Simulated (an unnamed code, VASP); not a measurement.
# NaBiO2: results and run times by method

The system is a crystal of composition NaBiO2. A run at the G₀W₀@PBE level (4 atoms, 4×4×4 k mesh) needed 9.1 min in the unnamed code, on 2 threads of an Arm Neoverse V1.

Cell: 4 atoms, space group R-3m, edges of 5.980 Å, angles of 34.2°, 15.03 Å³ per atom. Single points, run with the unnamed code. Settings: plane waves to 420 eV with PAW; no spin polarisation.

| Method | k mesh | Gap (eV) | Pressure (GPa) | Largest force (eV/Å) | Wall time | Hardware | Notes |
| --- | --- | --- | --- | --- | --- | --- | --- |
| PBE | 6×6×6 | 1.00 | 3.3 | 0.175 | 0.83 s | 4 threads, Intel Xeon 6975P-C (Granite Rapids) | also forces, stress and fields on a grid |
| HSE06 | 4×4×4 | 1.92 | −0.6 | 0.224 | 10 s | 4 threads, Intel Xeon 6975P-C (Granite Rapids) | also forces and stress |
| G₀W₀@HSE06 | 4×4×4 | 2.19 | – | – | 4.9 min | 2 threads, Arm Neoverse V1 | 226 empty bands; screening to 140 eV; contour deformation |
| G₀W₀@LDA | 4×4×4 | 1.75 | – | – | 2.6 min | 2 threads, Arm Neoverse V1 | 226 empty bands; screening to 140 eV; contour deformation |
| G₀W₀@PBE | 4×4×4 | 1.80 | – | – | 9.1 min | 2 threads, Arm Neoverse V1 | 415 empty bands; screening to 210 eV; contour deformation |

No ratio to PBE is drawn for the higher levels, since the runs differ in hardware or settings. The 2.19 eV of G₀W₀@HSE06 is a quasiparticle gap; its starting point has 1.92 eV.

The cell is the same as above. Single points with forces and stress, run with VASP 6.6.1. Settings: plane waves to 520 eV with PAW (Bi_d, Na_pv, O); a 4×4×4 k mesh; no spin polarisation. Each one ran with 1 MPI rank on an Intel Xeon Platinum 8375C (Ice Lake).

| Method | Gap (eV) | Pressure (GPa) | Largest force (eV/Å) | Notes |
| --- | --- | --- | --- | --- |
| PBE | 0.99 | 3.4 | 0.199 |  |
| r²SCAN | 1.33 | 0.1 | 0.069 | also fields on a grid |
| HSE06 | 1.93 | −0.5 | 0.213 |  |

The gap is 0.94 eV wider with HSE06 than with PBE.

The G₀W₀@PBE run was launched with `dft run input.yaml --threads 2 --pin off --max-ram 3686MiB --backend cpu --events-out ev --progress --plain --runs-dir out`.

Times are wall-clock times, each measured once on a host shared with other jobs, which makes it rough. The times of the unnamed code are those of a development build of December 2026. Gaps are read on the k mesh, which can miss the band edges. Results belong to these settings; their convergence is not shown here.
